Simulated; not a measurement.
# How long does PBE0 take for C6H6N2O2Si?

C6H6N2O2Si has 17 atoms, and is taken here as neutral and with spin multiplicity 3, which need not be its ground state. A run at the PBE0-D4/def2-TZVP level (383 basis functions) took 22 s, on 4 threads of an Intel Xeon 6975P-C (Granite Rapids). Every run below took under a minute.

Neighbour distances include: Si–N 1.72 Å, Si–C 1.86 Å, C–O 1.17 Å, C–N 1.20 Å. Single points, run with an electronic-structure code. Settings: def2-TZVP (383 functions); unrestricted; no search from other starts. Hardware for each run: 4 threads of an Intel Xeon 6975P-C (Granite Rapids).
- PBE-D4 (started from an earlier run): 6.0 s; energy −781.11480 hartree
- r²SCAN-D4 (started from an earlier run): 11 s; energy −781.54485 hartree
- PBE0-D4: 22 s; energy −781.14762 hartree

No ratio to PBE-D4 is drawn for r²SCAN-D4 or PBE0-D4, because of different settings or a start from an earlier run.

The PBE0-D4 run was launched with `dft run in.yaml --threads 4 --pin off --events-out ev --progress --plain --max-ram 6963MiB`.

Times are wall-clock times, each measured once on a host shared with other jobs, which makes it rough. The program was a development build of December 2026, and later builds may differ in speed. The results hold for the settings shown, and need not be converged.
